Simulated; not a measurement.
# What PBE0 and CCSD(T) cost for C2H2LiP

C2H2LiP has 6 atoms, and is taken here as neutral and with spin multiplicity 1. A run at the CCSD(T)/def2-TZVPP level (151 basis functions) needed 17 s, on 2 threads of an Arm Neoverse V1. Every run below took under a minute.

Neighbour distances include: C–P 1.73 Å, Li–P 2.48 Å, C–C 1.24 Å, Li–C 1.99 to 2.13 Å. Single points, run with an electronic-structure code. Hardware for each run: 2 threads of an Arm Neoverse V1.

| Method | Basis | Energy (hartree) | Correlation energy (hartree) | HOMO–LUMO gap (eV) | Dipole (D) | Wall time | Notes |
| --- | --- | --- | --- | --- | --- | --- | --- |
| PBE0 | def2-TZVPD (152 functions) | −426.03308 | – | 4.20 | 5.00 | 2.8 s | also forces |
| CCSD(T) | def2-TZVPP (151 functions) | −425.62934 | −0.55556 | – | – | 17 s | 7 frozen orbitals |

No ratio is drawn from the two times, since the runs differ in settings.

The CCSD(T)/def2-TZVPP run was launched with `dft run input.yaml --threads 2 --pin off --max-ram 4350MiB --events-out events.jsonl --progress --plain --runs-dir runs`.

Each time is the wall time of a single run on a shared host, where other jobs can slow it. The times of the program are those of a development build of December 2026. Unless noted, its times include a search for a lower state from other starts. Results belong to these settings; their convergence is not shown here.
